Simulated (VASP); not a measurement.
The cost of calculations on Ga2Al10N12

The system is an interface cell of composition Ga2Al10N12. A run at the HSE06 level (24 atoms, 4×4×1 k mesh) took 20 min in VASP, on one NVIDIA H100 GPU and 4 MPI ranks on an AMD EPYC 7R13 (Zen 3).

Cell: 24 atoms, edges of 3.114, 3.114 and 30.179 Å, angles of 90°, 90° and 120°. Single points with forces and stress, run with VASP 6.6.1. Settings: plane waves to 520 eV with PAW (Al, Ga_d, N); no spin polarisation.

Method  k mesh  Gap (eV)  Largest force (eV/Å)  Wall time  Hardware                                               Notes
PBEsol  6×6×1   3.01      0.020                 4.2 min    1 MPI rank, Intel Xeon Platinum 8259CL (Cascade Lake)
HSE06   4×4×1   4.38      0.091                 20 min     1 × NVIDIA H100 + 4 MPI ranks, AMD EPYC 7R13 (Zen 3)   PRECFOCK = Fast; also fields on a grid

No cost ratio is given, since the runs differ in hardware and settings. The time of HSE06 includes a first step with PBE, which took 51 s. A busy host probably lengthened the run of HSE06.

Each step of the HSE06 run was launched with:
    mpirun -np 4 vasp_std > vasp.out

Times are wall-clock times, each measured once on a host shared with other jobs, which makes it rough. Other jobs may have used the GPU too. Gaps lie between the cell's highest filled and lowest empty level on the k mesh. Results belong to these settings; their convergence is not shown here.
